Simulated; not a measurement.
# Be13Y: results and run times by method

The system is a periodic cell of composition Be13Y. A relaxation of cell and atoms at the r²SCAN level (28 atoms, 6×6×6 k mesh) needed 59 s, on 1 thread of an Intel Xeon 6975P-C (Granite Rapids). Every run below took under a minute.

Starting cell: 28 atoms, space group Fm-3c, edges of 7.219 Å, angles of 60°, 9.50 Å³ per atom. Relaxations of cell and atoms, computed with an electronic-structure code. Settings: a 6×6×6 k mesh; no spin polarisation. Each run used 1 thread of an Intel Xeon 6975P-C (Granite Rapids).

| Method | Basis | Relaxed volume (Å³/atom) | Gap (eV) | Wall time |
| --- | --- | --- | --- | --- |
| PBE | PAW, 420 eV | 9.43 | none | 33 s |
| r²SCAN | PAW, 500 eV | 9.45 | none | 59 s |

No ratio is drawn from the two times, since the runs differ in settings.

The r²SCAN run was launched with `dft run input.yaml --threads 1 --pin off --max-ram 2560MiB --backend cpu --events-out ev --progress --plain --runs-dir out`.

Each time is the wall time of a single run on a host shared with other jobs, which makes it rough. The times of the program are those of a development build of December 2026. Results belong to these settings; their convergence is not shown here.
